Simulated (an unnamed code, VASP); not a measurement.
# What PBE and r²SCAN cost for Be3P2

The system is a periodic cell of composition Be3P2. A relaxation of cell and atoms at the r²SCAN level (40 atoms, 4×4×4 k mesh) finished in 2.7 min in the unnamed code, on 1 thread of a virtual AMD Turin (Zen 5). Every run below took under ten minutes.

Starting cell: 40 atoms, space group Ia-3, edges of 8.829 Å, angles of 109.5°, 13.24 Å³ per atom. Relaxations of cell and atoms, computed with the unnamed code. Settings: a 4×4×4 k mesh; no spin polarisation.
- PBE-D3(BJ) (plane waves to 420 eV with PAW): 4.8 min on 1 thread of an Arm Neoverse V1; relaxed volume 12.65 Å³/atom, gap 0.76 eV
- r²SCAN (plane waves to 500 eV with PAW): 2.7 min on 1 thread of a virtual AMD Turin (Zen 5); relaxed volume 13.24 Å³/atom, gap 1.22 eV

No ratio is drawn from the two times, since the runs differ in hardware and settings.

The cell is the same as at the start above. Single point with forces, stress and field gradients, computed with VASP 6.6.1. Settings: plane waves to 580 eV with PAW (Be, P); a 4×4×4 k mesh; no spin polarisation; r²SCAN on one NVIDIA H100 GPU and 1 MPI rank on an AMD EPYC 7R13 (Zen 3). Result: gap 1.23 eV, pressure 0.1 GPa, largest force 0.047 eV/Å.

The r²SCAN (unnamed code) run was launched with `dft run input.yaml --threads 1 --pin off --max-ram 3072MiB --backend cpu --events-out ev --progress --plain --runs-dir out`.

Times are wall-clock times, each measured once on a shared host, where other jobs can slow it. The times of the unnamed code are those of a development build of December 2026. Gaps are read on the k mesh, which can miss the band edges. The results hold for the settings shown, and need not be converged.
